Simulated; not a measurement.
# Al16SO23: results and run times by method

The system is a supercell of composition Al16SO23. A run at the HSE06 level (40 atoms, 1×1×1 shifted k mesh) needed 19 s, on one NVIDIA H100 GPU and 2 threads of an AMD EPYC 7R13 (Zen 3), building on an earlier run. Every run below took under a minute.

Cell: 40 atoms, edges of 5.181, 10.361 and 10.361 Å, angles of 55.3°, 8.76 Å³ per atom. Single points with forces, run with an electronic-structure code. Settings: a 1×1×1 shifted k mesh; no spin polarisation. Each one ran with one NVIDIA H100 GPU and 2 threads of an AMD EPYC 7R13 (Zen 3).
- PBE (plane waves to 550 eV with PAW (an earlier set)): 12 s; gap 5.77 eV, largest force 0.021 eV/Å
- r²SCAN (plane waves to 500 eV with PAW (an earlier set)): 12 s; gap 6.56 eV, largest force 0.138 eV/Å
- HSE06 (plane waves to 420 eV with PAW (an earlier set); started from an earlier run; also populations and analysis of states): 19 s; gap 7.43 eV, largest force 0.164 eV/Å

No ratio to PBE is drawn for r²SCAN or HSE06, since the runs differ in settings.

Each time is the wall time of a single run on a shared host, where other jobs can slow it. Other jobs may have used the GPU too. The times of the program are those of a development build of December 2026. Gaps lie between the cell's highest filled and lowest empty level on the k mesh. The 1×1×1 mesh is coarse, and a denser one would cost more. The results hold for the settings shown, and need not be converged.
